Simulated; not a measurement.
# FeB6: results and run times by method

FeB6 has 7 atoms, and is taken here with a charge of −1 and with spin multiplicity 2. A run at the MP2/def2-TZVPD level (270 basis functions) needed 25 s, on 4 threads of an Intel Xeon 6975P-C (Granite Rapids), building on an earlier run.

Neighbour distances: Fe–B 1.87 to 2.05 Å, B–B 1.55 to 1.76 Å. Single points, computed with an electronic-structure code. Settings: def2-TZVPD (270 functions); unrestricted; no search from other starts; started from an earlier run. Each run used 4 threads of an Intel Xeon 6975P-C (Granite Rapids).

| Method | Energy (hartree) | Correlation energy (hartree) | Wall time | Notes |
| --- | --- | --- | --- | --- |
| BLYP-D4 | −1412.72605 | – | 15 s |  |
| revPBE-D4 | −1412.61515 | – | 14 s |  |
| r²SCAN-D4 | −1412.59771 | – | 30 s |  |
| PBE0-D4 | −1412.25694 | – | 32 s |  |
| ωB97X-V | −1412.46273 | – | 2.1 min |  |
| MP2 | −1411.30354 | −0.98602 | 25 s | 11 frozen orbitals |

No ratio to BLYP-D4 is drawn for the higher levels, because of a start from an earlier run. The highest filled level lies above zero in at least one run, where the extra charge is then held only by the finite basis. ⟨S²⟩ of the unrestricted determinant reaches 4.15, against 0.75 for a pure spin state.

The MP2 run was launched with `dft run in.yaml --threads 4 --pin off --events-out ev --progress --plain --max-ram 4787MiB`.

Times are wall-clock times, each measured once on a shared host, where other jobs can slow it. The program was a development build of December 2026, and later builds may differ in speed. The results hold for the settings shown, and need not be converged.
